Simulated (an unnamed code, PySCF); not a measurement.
# Si2H6SO: results and run times by method

Si2H6SO (SMILES O[SiH2]S[SiH3]) has 10 atoms, and is taken here as neutral and with spin multiplicity 1.

Neighbour distances: Si–S 2.13 to 2.14 Å, Si–O 1.64 Å, Si–H 1.48 Å, O–H 0.96 Å. Single points, computed with the unnamed code. Settings: cc-pVDZ (98 functions). Each one ran with 1 thread of an Intel Xeon 6975P-C (Granite Rapids).

| Method | Energy (hartree) | Correlation energy (hartree) | HOMO–LUMO gap (eV) | Wall time | Notes |
| --- | --- | --- | --- | --- | --- |
| BLYP | −1056.03597 | – | 5.73 | 5.4 s |  |
| SVWN5 | −1051.81133 | – | 5.57 | 3.9 s |  |
| r²SCAN | −1055.96762 | – | 6.42 | 9.9 s |  |
| HF | −1053.84321 | – | 14.03 | 2.9 s |  |
| B3LYP | −1056.14208 | – | 7.40 | 6.9 s |  |
| PBE0 | −1055.62011 | – | 7.85 | 7.8 s |  |
| MP2 | −1054.36562 | −0.52241 | – | 3.6 s | 16 frozen orbitals |
| CCSD(T) | −1054.43462 | −0.59141 | – | 16 s | 16 frozen orbitals |

On like hardware and at like settings, r²SCAN took about 1.8 times as long as BLYP, PBE0 about 1.4 times and MP2 about 0.67 times. A ratio under one can come from fewer iterations or a quieter host. No ratio to BLYP is drawn for CCSD(T), since the runs differ in settings. MP2 gives 88 % of the correlation energy of CCSD(T).

Another geometry was used too. Neighbour distances: Si–S 2.15 to 2.16 Å, Si–O 1.66 Å, Si–H 1.49 Å, O–H 0.96 Å. NMR calculations, computed with PySCF 2.14.0 (with in-house routines). Settings: pcSseg-2 (249 functions); density fitting. Hardware for each run: 1 thread of an Arm Neoverse V2.

| Method | Mean H shielding (ppm) | HOMO–LUMO gap (eV) |
| --- | --- | --- |
| PBE | 26.69 | 5.04 |
| B3LYP | 27.07 | 6.62 |

The CCSD(T)/cc-pVDZ run was launched with `dft run in.yaml --threads 1 --pin off --max-ram 2610MiB --events-out events.jsonl --progress --plain --runs-dir runs`.

Each time is the wall time of a single run on a host shared with other jobs, which makes it rough. The unnamed code was a development build of December 2026, and later builds may differ in speed. Unless noted, its times include a search for a lower state from other starts. Results belong to these settings; their convergence is not shown here.
